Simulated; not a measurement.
What r²SCAN and CCSD(T) cost for C3H2ClFN2

C3H2ClFN2 (SMILES Fc1[nH]ncc1Cl) has 9 atoms, and is taken here as neutral and with spin multiplicity 1. A run at the CCSD(T)/def2-SVP level (112 basis functions) took 14 s, on 2 threads of an Arm Neoverse V2. Every run below took under a minute.

Neighbour distances include: C–Cl 1.71 Å, C–F 1.32 Å, N–N 1.35 Å, C–N 1.33 to 1.35 Å. Single points, run with an electronic-structure code. Hardware for each run: 2 threads of an Arm Neoverse V2.

Method   Basis                       Energy (hartree)  Correlation energy (hartree)  Wall time  Notes
MP2      def2-TZVPP (256 functions)  −783.99201        −1.30288                      6.6 s      11 frozen orbitals
CCSD(T)  def2-SVP (112 functions)    −783.24297        −1.09360                      14 s       11 frozen orbitals

No ratio is drawn from the two times, since the runs differ in settings.

Another geometry was used too. Neighbour distances include: C–Cl 1.71 Å, C–F 1.33 Å, N–N 1.33 Å, C–N 1.31 to 1.35 Å. Single point, computed with an electronic-structure code. Settings: def2-SVP (112 functions); no search from other starts. r²SCAN-D4 took 1.7 s on 2 threads of an Intel Xeon at 2.7 GHz. Result: energy −784.44701 hartree.

The CCSD(T)/def2-SVP run was launched with:
    dft run input.yaml --threads 2 --pin off --max-ram 5220MiB --events-out events.jsonl --progress --plain --runs-dir runs

Times are wall-clock times, each measured once on a shared host, where other jobs can slow it. The program was a development build of December 2026, and later builds may differ in speed. Unless noted, its times include a search for a lower state from other starts. The results hold for the settings shown, and need not be converged.
